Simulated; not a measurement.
# What PBE and HSE06 cost for ThH2

The system is a crystal of composition ThH2. A run at the HSE06 level (3 atoms, 8×8×8 k mesh) needed 57 s, on 2 threads of an Arm Neoverse V2.

Cell: 3 atoms, space group Fm-3m, edges of 3.877 Å, angles of 60°, 13.74 Å³ per atom. Single points with forces and stress, computed with an electronic-structure code. Settings: no spin polarisation. Each run used 2 threads of an Arm Neoverse V2.

| Method | Basis | k mesh | Gap (eV) | Pressure (GPa) | Wall time | Notes |
| --- | --- | --- | --- | --- | --- | --- |
| PBE | PAW, 420 eV | 10×10×10 | none | 0.0 | 0.85 s |  |
| r²SCAN | PAW, 500 eV | 10×10×10 | none | 0.0 | 2.7 s | also populations and fields on a grid |
| HSE06 | PAW, 420 eV | 8×8×8 | none | −1.2 | 57 s | also populations and fields on a grid |

No ratio to PBE is drawn for r²SCAN or HSE06, since the runs differ in settings.

The HSE06 run was launched with `dft run input.yaml --threads 2 --pin off --max-ram 3072MiB --backend cpu --events-out ev --progress --plain --runs-dir out`.

Each time is the wall time of a single run on a host shared with other jobs, which makes it rough. The times of the program are those of a development build of December 2026. Results belong to these settings; their convergence is not shown here.
